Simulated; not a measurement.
# What r²SCAN and CCSD(T) cost for C6H4OS2

C6H4OS2 (SMILES Sc1csc2ccoc12) has 13 atoms, and is taken here as neutral and with spin multiplicity 1. A run at the CCSD(T)/def2-SVP level (154 basis functions) took 50 s, on 4 threads of an Arm Neoverse V1. Every run below took under a minute.

Neighbour distances include: C–S 1.73 to 1.76 Å, C–O 1.35 to 1.37 Å, C–C 1.37 to 1.43 Å, S–H 1.35 Å. Single points, run with an electronic-structure code. Hardware for each run: 4 threads of an Arm Neoverse V1.

| Method | Basis | Energy (hartree) | Correlation energy (hartree) | Wall time | Notes |
| --- | --- | --- | --- | --- | --- |
| MP2 | def2-TZVPP (357 functions) | −1101.06242 | −1.52016 | 15 s | 17 frozen orbitals |
| CCSD(T) | def2-SVP (154 functions) | −1100.23844 | −1.31984 | 50 s | 17 frozen orbitals |

No ratio is drawn from the two times, since the runs differ in settings.

Another geometry was used too. Neighbour distances include: C–S 1.72 to 1.76 Å, C–O 1.35 Å, C–C 1.36 to 1.42 Å, S–H 1.33 Å. Single point, computed with an electronic-structure code. Settings: def2-SVP (154 functions); no search from other starts. r²SCAN-D4 took 3.6 s on 4 threads of an Arm Neoverse V1. Result: energy −1101.92528 hartree.

The CCSD(T)/def2-SVP run was launched with `dft run input.yaml --threads 4 --pin off --max-ram 7830MiB --events-out events.jsonl --progress --plain --runs-dir runs`.

Times are wall-clock times, each measured once on a host shared with other jobs, which makes it rough. The times of the program are those of a development build of December 2026. Unless noted, its times include a search for a lower state from other starts. Results belong to these settings; their convergence is not shown here.
